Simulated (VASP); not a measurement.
# SrMnGa at 2 levels of theory: results, times and hardware

The system is a crystal of composition SrMnGa. A run at the r²SCAN level (6 atoms, 8×8×5 k mesh) finished in 16 min in VASP, with 1 MPI rank on an Intel Xeon.

Cell: 6 atoms, space group P4/nmm, edges of 4.389, 4.389 and 7.501 Å, angles of 90°, 24.08 Å³ per atom. Single point with forces and stress, run with VASP 6.6.1. Settings: plane waves to 550 eV with PAW (Ga_d, Mn_pv, Sr_sv); an 8×8×5 k mesh; no spin polarisation. r²SCAN took 16 min with 1 MPI rank on an Intel Xeon. Result: no gap, pressure −6.8 GPa, largest force 1.540 eV/Å.

The forces show that the atoms are well away from equilibrium. The time of r²SCAN includes a first step with PBE, which took 4.4 min.

Another cell: 6 atoms, space group P4/nmm, edges of 4.519, 4.519 and 7.521 Å, angles of 90°, 25.59 Å³ per atom. Single point with forces, stress and fields on a grid, computed with VASP 6.6.1. Settings: plane waves to 500 eV with PAW (Ga_d, Mn_pv, Sr_sv); an 8×8×5 k mesh; no spin polarisation. PBE took 4.6 min with 1 MPI rank on an Intel Xeon. Result: no gap, pressure −7.4 GPa, largest force 1.662 eV/Å.

The forces show that the atoms are well away from equilibrium.

Each step of the r²SCAN run was launched with `mpirun -np 1 vasp_std > vasp.out`.

Times are wall-clock times, each measured once on a host shared with other jobs, which makes it rough. Results belong to these settings; their convergence is not shown here.
